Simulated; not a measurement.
# How long does PBE0 take for CH3BFI?

CH3BFI (SMILES CB(F)I) has 7 atoms, and is taken here as neutral and with spin multiplicity 3, which need not be its ground state. A run at the PBE0/def2-TZVPD level (200 basis functions) needed 32 s, on 2 threads of an Arm Neoverse V1. Every run below took under a minute.

Neighbour distances: B–I 2.18 Å, B–F 1.33 Å, B–C 1.57 Å, C–H 1.11 Å. Single point, run with an electronic-structure code. Settings: def2-TZVPD (200 functions); unrestricted; core potential. PBE0 took 32 s on 2 threads of an Arm Neoverse V1. Result: energy −462.11879 hartree.

Another geometry was used too. Neighbour distances: B–I 2.12 Å, B–F 1.31 Å, B–C 1.57 Å, C–H 1.09 Å. Single point, run with an electronic-structure code. Settings: def2-SVP (83 functions); unrestricted; no search from other starts; core potential. r²SCAN-D4 took 3.0 s on 2 threads of an Arm Neoverse V1. Result: energy −462.10852 hartree.

The PBE0/def2-TZVPD run was launched with `dft run input.yaml --threads 2 --pin off --max-ram 4350MiB --events-out events.jsonl --progress --plain --runs-dir runs`.

Each time is the wall time of a single run on a host shared with other jobs, which makes it rough. The times of the program are those of a development build of December 2026. Unless noted, its times include a search for a lower state from other starts. Results belong to these settings; their convergence is not shown here.
